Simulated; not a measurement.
# How long does r²SCAN take for YbAgBi?

The system is a crystal of composition YbAgBi. A relaxation of cell and atoms at the r²SCAN level (6 atoms, 9×9×4 k mesh) finished in 36 s, on 8 threads of an Intel Xeon 6975P-C (Granite Rapids). Every run below took under a minute.

Starting cell: 6 atoms, space group P6_3mc, edges of 4.894, 4.894 and 7.847 Å, angles of 90°, 90° and 120°, 27.13 Å³ per atom. Relaxations of cell and atoms, run with an electronic-structure code. Further output: fields on a grid. Settings: a 9×9×4 k mesh; no spin polarisation.
- PBE (plane waves to 420 eV with PAW): 45 s on 8 threads of an Arm Neoverse V1; relaxed volume 26.74 Å³/atom, no gap
- PBEsol (plane waves to 420 eV with PAW): 48 s on 8 threads of an Intel Xeon Platinum 8259CL (Cascade Lake); relaxed volume 24.99 Å³/atom, no gap
- r²SCAN (plane waves to 500 eV with PAW): 36 s on 8 threads of an Intel Xeon 6975P-C (Granite Rapids); relaxed volume 26.08 Å³/atom, no gap

No ratio to PBE is drawn for r²SCAN, since the runs differ in hardware and settings.

The r²SCAN run was launched with `dft run input.yaml --threads 8 --pin off --max-ram 14336MiB --backend cpu --events-out ev --progress --plain --runs-dir out`.

Times are wall-clock times, each measured once on a shared host, where other jobs can slow it. The program was a development build of December 2026, and later builds may differ in speed. Results belong to these settings; their convergence is not shown here.
